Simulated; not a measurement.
# C2H9GaGeO at 2 levels of theory: results, times and hardware

C2H9GaGeO has 14 atoms, and is taken here as neutral and with spin multiplicity 1. A run at the r²SCAN-D4/def2-SVP level (151 basis functions) needed 4.2 s, on 2 threads of an Arm Neoverse V2. Every run below took under ten seconds.

Neighbour distances include: Ga–O 2.12 Å, Ge–C 1.97 Å, Ga–C 2.02 Å, C–O 1.49 Å. Single points, run with an electronic-structure code. Each run used 2 threads of an Arm Neoverse V2.

| Method | Basis | Energy (hartree) | HOMO–LUMO gap (eV) | Wall time | Notes |
| --- | --- | --- | --- | --- | --- |
| r²SCAN-D4 | def2-SVP (151 functions) | −4157.93416 | 5.54 | 4.2 s | no search from other starts |
| HF | STO-3G (60 functions) | −4106.51523 | – | 0.60 s |  |

No ratio is drawn from the two times, since the runs differ in settings.

The r²SCAN-D4/def2-SVP run was launched with `dft run input.yaml --threads 2 --pin off --max-ram 5220MiB --events-out events.jsonl --progress --plain --runs-dir runs`.

Times are wall-clock times, each measured once on a shared host, where other jobs can slow it. The program was a development build of December 2026, and later builds may differ in speed. Unless noted, its times include a search for a lower state from other starts. Results belong to these settings; their convergence is not shown here.
